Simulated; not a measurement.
# The cost of calculations on InGaGeH3Cl

InGaGeH3Cl has 7 atoms, and is taken here as neutral and with spin multiplicity 1. A run at the r²SCAN-D4/def2-SVP level (123 basis functions) took 2.2 s, on 2 threads of an Intel Xeon Platinum 8488C (Sapphire Rapids). Every run below took under ten seconds.

Neighbour distances: In–Cl 2.69 Å, Ge–Cl 2.25 Å, Ge–H 1.73 Å. No bond of normal length joins InGeHCl, Ga, H and H, which come within 1.97 Å. Single points, computed with an electronic-structure code. Each run used 2 threads of an Intel Xeon Platinum 8488C (Sapphire Rapids).

| Method | Basis | Energy (hartree) | HOMO–LUMO gap (eV) | Wall time | Notes |
| --- | --- | --- | --- | --- | --- |
| r²SCAN-D4 | def2-SVP (123 functions) | −4653.37664 | 2.59 | 2.2 s | no search from other starts; core potential |
| HF | STO-3G (75 functions) | −10091.62738 | – | 5.7 s |  |

No ratio is drawn from the two times, since the runs differ in settings.

The r²SCAN-D4/def2-SVP run was launched with `dft run input.yaml --threads 2 --pin off --max-ram 4350MiB --events-out events.jsonl --progress --plain --runs-dir runs`.

Each time is the wall time of a single run on a host shared with other jobs, which makes it rough. The times of the program are those of a development build of December 2026. Unless noted, its times include a search for a lower state from other starts. Results belong to these settings; their convergence is not shown here.
